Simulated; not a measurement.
# C9H25N3Si at 3 levels of theory: results, times and hardware

C9H25N3Si has 38 atoms, and is taken here as neutral and with spin multiplicity 3, which need not be its ground state. A run at the PBE0-D4/def2-SVP level (311 basis functions) needed 7.7 min, on 4 threads of an Arm Neoverse N1. Every run below took under ten minutes.

Neighbour distances include: Si–N 1.75 Å, C–N 1.45 to 1.46 Å, C–C 1.53 Å, Si–H 1.51 Å. Single points, run with an electronic-structure code. Settings: def2-SVP (311 functions); unrestricted; no search from other starts. Each run used 4 threads of an Arm Neoverse N1.

| Method | Energy (hartree) | Wall time | Notes |
| --- | --- | --- | --- |
| PBE-D4 | −810.31943 | 33 s | started from an earlier run |
| r²SCAN-D4 | −810.78867 | 80 s | started from an earlier run |
| PBE0-D4 | −810.40376 | 7.7 min |  |

No ratio to PBE-D4 is drawn for r²SCAN-D4 or PBE0-D4, because of different settings or a start from an earlier run.

The PBE0-D4 run was launched with `dft run in.yaml --threads 4 --pin off --events-out ev --progress --plain --max-ram 6963MiB`.

Each time is the wall time of a single run on a shared host, where other jobs can slow it. The program was a development build of December 2026, and later builds may differ in speed. Results belong to these settings; their convergence is not shown here.
